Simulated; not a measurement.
# How long does CCSD(T) take for C6H5NO?

C6H5NO (SMILES Cc1cocc1C#N) has 13 atoms, and is taken here as neutral and with spin multiplicity 1. A run at the CCSD(T)/def2-SVP level (137 basis functions) needed 26 s, on 4 threads of an Arm Neoverse V1.

Neighbour distances: C–O 1.34 to 1.36 Å, C–N 1.16 Å, C–C 1.36 to 1.50 Å, C–H 1.09 to 1.10 Å. Single points, computed with an electronic-structure code. Each one ran with 4 threads of an Arm Neoverse V1.

| Method | Basis | Energy (hartree) | Correlation energy (hartree) | Wall time | Notes |
| --- | --- | --- | --- | --- | --- |
| MP2 | def2-TZVPP (318 functions) | −360.89526 | −1.36404 | 8.4 s | 8 frozen orbitals |
| CCSD(T) | def2-SVP (137 functions) | −360.32539 | −1.20207 | 26 s | 8 frozen orbitals |

No ratio is drawn from the two times, since the runs differ in settings.

Another geometry was used too. Neighbour distances: C–O 1.33 to 1.35 Å, C–N 1.15 Å, C–C 1.36 to 1.49 Å, C–H 1.07 to 1.09 Å. Single point, computed with an electronic-structure code. Settings: def2-SVP (137 functions); no search from other starts. r²SCAN-D4 took 1.8 s on 4 threads of an Arm Neoverse V1. Result: energy −361.11426 hartree.

The CCSD(T)/def2-SVP run was launched with `dft run input.yaml --threads 4 --pin off --max-ram 7830MiB --events-out events.jsonl --progress --plain --runs-dir runs`.

Each time is the wall time of a single run on a host shared with other jobs, which makes it rough. The program was a development build of December 2026, and later builds may differ in speed. Unless noted, its times include a search for a lower state from other starts. Results belong to these settings; their convergence is not shown here.
